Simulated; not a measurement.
# Timings for C6H4: HF and r²SCAN

C6H4 (SMILES C=C=C=C=C=C) has 10 atoms, and is taken here as neutral and with spin multiplicity 1. A run at the r²SCAN-D4/def2-SVP level (104 basis functions) took 3.0 s, on 2 threads of an Intel Xeon at 2.5 GHz (Skylake/Cascade Lake). Every run below took under ten seconds.

Neighbour distances: C–C 1.26 to 1.31 Å, C–H 1.08 Å. Single points, run with an electronic-structure code. Each one ran with 2 threads of an Intel Xeon at 2.5 GHz (Skylake/Cascade Lake).
- r²SCAN-D4 (def2-SVP, 104 functions; no search from other starts): 3.0 s; energy −230.56899 hartree
- HF (STO-3G, 34 functions): 0.52 s; energy −226.48475 hartree

No ratio is drawn from the two times, since the runs differ in settings.

The r²SCAN-D4/def2-SVP run was launched with `dft run input.yaml --threads 2 --pin off --max-ram 4350MiB --events-out events.jsonl --progress --plain --runs-dir runs`.

Each time is the wall time of a single run on a shared host, where other jobs can slow it. The program was a development build of December 2026, and later builds may differ in speed. Unless noted, its times include a search for a lower state from other starts. The results hold for the settings shown, and need not be converged.
